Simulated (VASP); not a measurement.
# What LDA and r²SCAN cost for TaN2

The system is a crystal of composition TaN2. A run at the r²SCAN level (6 atoms, 9×9×9 k mesh) needed 7.2 min in VASP, with 1 MPI rank on an Intel Xeon (Emerald Rapids).

Cell: 6 atoms, space group Fd-3m, edges of 4.576 Å, angles of 60°, 11.29 Å³ per atom. Single point with fields on a grid, computed with VASP 6.6.1. Settings: plane waves to 660 eV with PAW (N, Ta_pv); a 9×9×9 k mesh; no spin polarisation. r²SCAN took 7.2 min with 1 MPI rank on an Intel Xeon (Emerald Rapids). Result: no gap, pressure −24.2 GPa.

The time of r²SCAN includes a first step with PBE, which took 1.8 min.

Another cell: 6 atoms, space group Fd-3m, edges of 4.654 Å, angles of 60°, 11.88 Å³ per atom. Single point with fields on a grid, run with VASP 6.6.1. Settings: plane waves to 520 eV with PAW (N, Ta_pv); a 5×5×5 k mesh; no spin polarisation. LDA took 20 s with 1 MPI rank on an Intel Xeon 6975P-C (Granite Rapids). Result: no gap, pressure −36.3 GPa.

Each step of the r²SCAN run was launched with `mpirun -np 1 vasp_std > vasp.out`.

Each time is the wall time of a single run on a shared host, where other jobs can slow it. The results hold for the settings shown, and need not be converged.
